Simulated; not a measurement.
ScCd3 at 2 levels of theory: results, times and hardware

The system is a crystal of composition ScCd3. A run at the r²SCAN level (4 atoms, 8×8×8 k mesh) needed 9.7 s, on 1 thread of an AMD EPYC 9R45 (Zen 5). Every run below took under a minute.

Cell: 4 atoms, space group P4/mmm, edges of 4.395, 4.395 and 4.564 Å, angles of 90°, 22.04 Å³ per atom. Single points with forces and stress, run with an electronic-structure code. Settings: an 8×8×8 k mesh; no spin polarisation. Hardware for each run: 1 thread of an AMD EPYC 9R45 (Zen 5).

Method  Basis        Gap (eV)  Pressure (GPa)  Wall time  Notes
PBE     PAW, 420 eV  none      0.0             22 s       also bands on a path, DOS, Bader charges, populations and fields on a grid
r²SCAN  PAW, 500 eV  none      −1.8            9.7 s

No ratio is drawn from the two times, since the runs differ in settings.

The r²SCAN run was launched with:
    dft run input.yaml --threads 1 --pin off --max-ram 2560MiB --backend cpu --events-out ev --progress --plain --runs-dir out

Each time is the wall time of a single run on a host shared with other jobs, which makes it rough. The times of the program are those of a development build of December 2026. The results hold for the settings shown, and need not be converged.
